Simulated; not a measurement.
# Timings for Ge4F8: PBE, PBE0 and more

Ge4F8 has 12 atoms, and is taken here with a charge of −1 and with spin multiplicity 2. A run at the PBE0-D4/def2-SVP level (240 basis functions) needed 21 s, on 4 threads of an Arm Neoverse V2, building on an earlier run. Every run below took under a minute.

Neighbour distances: Ge–Ge 2.56 to 2.63 Å, Ge–F 1.76 to 1.77 Å. Single points, run with an electronic-structure code. Settings: def2-SVP (240 functions); unrestricted; no search from other starts; started from an earlier run. Each one ran with 4 threads of an Arm Neoverse V2.
- PBE-D4 (also forces): 8.0 s; energy −9103.55308 hartree
- r²SCAN-D4: 20 s; energy −9105.18440 hartree
- PBE0-D4: 21 s; energy −9103.73058 hartree

No ratio to PBE-D4 is drawn for r²SCAN-D4 or PBE0-D4, since the runs differ in settings.

The PBE0-D4 run was launched with `dft run in.yaml --threads 4 --pin off --events-out ev --progress --plain --max-ram 6963MiB`.

Each time is the wall time of a single run on a shared host, where other jobs can slow it. The times of the program are those of a development build of December 2026. Results belong to these settings; their convergence is not shown here.
